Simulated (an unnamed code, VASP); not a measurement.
# Timings for AlBH6: r²SCAN

The system is a crystal of composition AlBH6. A relaxation of cell and atoms at the r²SCAN+rVV10 level (8 atoms, 6×6×6 k mesh) took 9.0 min in VASP, with 1 MPI rank on an Intel Xeon.

Starting cell: 8 atoms, space group R-3m, edges of 3.570 Å, angles of 100.6°, 5.35 Å³ per atom. Relaxation of cell and atoms, computed with VASP 6.6.1. Settings: plane waves to 550 eV with PAW (Al, B, H); a 6×6×6 k mesh; no spin polarisation. r²SCAN+rVV10 took 9.0 min with 1 MPI rank on an Intel Xeon. Result: relaxed volume 5.28 Å³/atom, no gap.

The time of r²SCAN+rVV10 includes a first relaxation with PBE, which took 44 s.

Starting cell: 8 atoms, space group R-3, edges of 4.333 Å, angles of 98°, 9.84 Å³ per atom. Relaxation of cell and atoms, computed with the unnamed code. Settings: plane waves to 420 eV with PAW; a 6×6×6 k mesh; no spin polarisation; PBEsol. Result: relaxed volume 5.35 Å³/atom, no gap.

Each step of the r²SCAN+rVV10 run was launched with `mpirun -np 1 vasp_std > vasp.out`.

Each time is the wall time of a single run on a host shared with other jobs, which makes it rough. The unnamed code was a development build of December 2026. The results hold for the settings shown, and need not be converged.
